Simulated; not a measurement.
# Timings for C4H7NSSi: r²SCAN, CCSD(T) and more

C4H7NSSi (SMILES Nc1ccc([SiH3])s1) has 14 atoms, and is taken here as neutral and with spin multiplicity 1. A run at the CCSD(T)/def2-SVP level (141 basis functions) finished in 29 s, on 2 threads of an Intel Xeon Platinum 8488C (Sapphire Rapids). Every run below took under a minute.

Neighbour distances include: C–S 1.75 to 1.76 Å, Si–C 1.86 Å, C–N 1.38 Å, C–C 1.39 to 1.42 Å. Single points, computed with an electronic-structure code. Each one ran with 2 threads of an Intel Xeon Platinum 8488C (Sapphire Rapids).
- MP2 (def2-TZVPP, 337 functions; 15 frozen orbitals): 16 s; energy −897.68660 hartree, correlation energy −1.14824 hartree
- CCSD(T) (def2-SVP, 141 functions; 15 frozen orbitals): 29 s; energy −897.08524 hartree, correlation energy −1.02340 hartree

No cost ratio is given, since the runs differ in settings.

Another geometry was used too. Neighbour distances include: C–S 1.74 to 1.75 Å, Si–C 1.87 Å, C–N 1.38 Å, C–C 1.36 to 1.41 Å. Single point, run with an electronic-structure code. Settings: def2-SVP (141 functions); no search from other starts. r²SCAN-D4 took 4.2 s on 2 threads of an Intel Xeon Platinum 8488C (Sapphire Rapids). Result: energy −898.51778 hartree, HOMO–LUMO gap 4.06 eV.

The CCSD(T)/def2-SVP run was launched with `dft run input.yaml --threads 2 --pin off --max-ram 5220MiB --events-out events.jsonl --progress --plain --runs-dir runs`.

Each time is the wall time of a single run on a shared host, where other jobs can slow it. The times of the program are those of a development build of December 2026. Unless noted, its times include a search for a lower state from other starts. The results hold for the settings shown, and need not be converged.
